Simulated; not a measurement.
# C4H4BF3 at 2 levels of theory: results, times and hardware

C4H4BF3 (SMILES FCCC#CB(F)F) has 12 atoms, and is taken here as neutral and with spin multiplicity 1. A run at the r²SCAN-D4/def2-SVP level (132 basis functions) needed 1.2 s, on 4 threads of an Arm Neoverse V2. Every run below took under ten seconds.

Neighbour distances include: C–F 1.37 Å, B–F 1.32 Å, C–C 1.21 to 1.53 Å, B–C 1.51 Å. Single points, run with an electronic-structure code. Hardware for each run: 4 threads of an Arm Neoverse V2.

| Method | Basis | Energy (hartree) | Wall time | Notes |
| --- | --- | --- | --- | --- |
| r²SCAN-D4 | def2-SVP (132 functions) | −478.67703 | 1.2 s | no search from other starts |
| HF | STO-3G (44 functions) | −470.49566 | 0.12 s |  |

No ratio is drawn from the two times, since the runs differ in settings.

The r²SCAN-D4/def2-SVP run was launched with `dft run input.yaml --threads 4 --pin off --max-ram 7830MiB --events-out events.jsonl --progress --plain --runs-dir runs`.

Each time is the wall time of a single run on a host shared with other jobs, which makes it rough. The program was a development build of December 2026, and later builds may differ in speed. Unless noted, its times include a search for a lower state from other starts. Results belong to these settings; their convergence is not shown here.
